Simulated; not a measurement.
What PBE and PBE0 cost for FeNHO3

FeNHO3 has 6 atoms, and is taken here with a charge of −1 and with spin multiplicity 2. A run at the PBE0-D4/def2-TZVPD level (214 basis functions) took 8.0 s, on 4 threads of an Arm Neoverse V1, building on an earlier run. Every run below took under a minute.

Neighbour distances: Fe–O 1.58 to 1.60 Å, Fe–N 1.67 Å, N–H 1.05 Å. Single points, run with an electronic-structure code. Settings: def2-TZVPD (214 functions); unrestricted; no search from other starts; started from an earlier run. Hardware for each run: 4 threads of an Arm Neoverse V1.

Method     Energy (hartree)  Wall time
PBE-D4     −1544.39555       5.0 s
r²SCAN-D4  −1544.72279       11 s
PBE0-D4    −1544.25599       8.0 s

No ratio to PBE-D4 is drawn for r²SCAN-D4 or PBE0-D4, because of a start from an earlier run. ⟨S²⟩ of the unrestricted determinant reaches 1.51, against 0.75 for a pure spin state.

The PBE0-D4 run was launched with:
    dft run in.yaml --threads 4 --pin off --events-out ev --progress --plain --max-ram 3916MiB

Each time is the wall time of a single run on a host shared with other jobs, which makes it rough. The times of the program are those of a development build of December 2026. Results belong to these settings; their convergence is not shown here.
